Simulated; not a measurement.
# What PBE and r²SCAN cost for Ca2Sn2N

The system is a crystal of composition Ca2Sn2N. A run at the r²SCAN level (10 atoms, 12×12×2 k mesh) took 20 s, on 1 thread of an AMD EPYC 9R45 (Zen 5). Every run below took under a minute.

Cell: 10 atoms, space group P6_3/mmc, edges of 3.548, 3.548 and 21.916 Å, angles of 90°, 90° and 120°, 23.89 Å³ per atom. Single points with forces and stress, computed with an electronic-structure code. Settings: no spin polarisation. Each one ran with 1 thread of an AMD EPYC 9R45 (Zen 5).

| Method | Basis | k mesh | Gap (eV) | Pressure (GPa) | Largest force (eV/Å) | Wall time |
| --- | --- | --- | --- | --- | --- | --- |
| PBE | PAW, 420 eV | 6×6×1 | none | 0.2 | 0.159 | 2.3 s |
| r²SCAN | PAW, 500 eV | 12×12×2 | none | −1.0 | 0.111 | 20 s |

No ratio is drawn from the two times, since the runs differ in settings.

The r²SCAN run was launched with `dft run input.yaml --threads 1 --pin off --max-ram 2560MiB --backend cpu --events-out ev --progress --plain --runs-dir out`.

Each time is the wall time of a single run on a host shared with other jobs, which makes it rough. The times of the program are those of a development build of December 2026. The results hold for the settings shown, and need not be converged.
